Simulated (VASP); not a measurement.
# BiTe3: results and run times by method

The system is a crystal of composition BiTe3. A run at the r²SCAN level (8 atoms, 6×8×4 k mesh) finished in 54 min in VASP, with 1 MPI rank on an Intel Xeon.

Cell: 8 atoms, space group Cmcm, edges of 6.452, 4.448 and 10.043 Å, angles of 90°, 108.7° and 90°, 34.12 Å³ per atom. Single points with forces and stress, computed with VASP 6.6.1. Settings: a 6×8×4 k mesh; no spin polarisation. Each one ran with 1 MPI rank on an Intel Xeon.

| Method | Basis | Gap (eV) | Pressure (GPa) | Largest force (eV/Å) | Wall time | Notes |
| --- | --- | --- | --- | --- | --- | --- |
| PBE | PAW (Bi_d, Te), 500 eV | none | −0.1 | 0.006 | 9.3 min | also fields on a grid |
| r²SCAN | PAW (Bi_d, Te), 550 eV | none | −0.7 | 0.151 | 54 min |  |

No cost ratio is given, since the runs differ in settings. The time of r²SCAN includes a first step with PBE, which took 11 min.

Each step of the r²SCAN run was launched with `mpirun -np 1 vasp_std > vasp.out`.

Times are wall-clock times, each measured once on a host shared with other jobs, which makes it rough. Results belong to these settings; their convergence is not shown here.
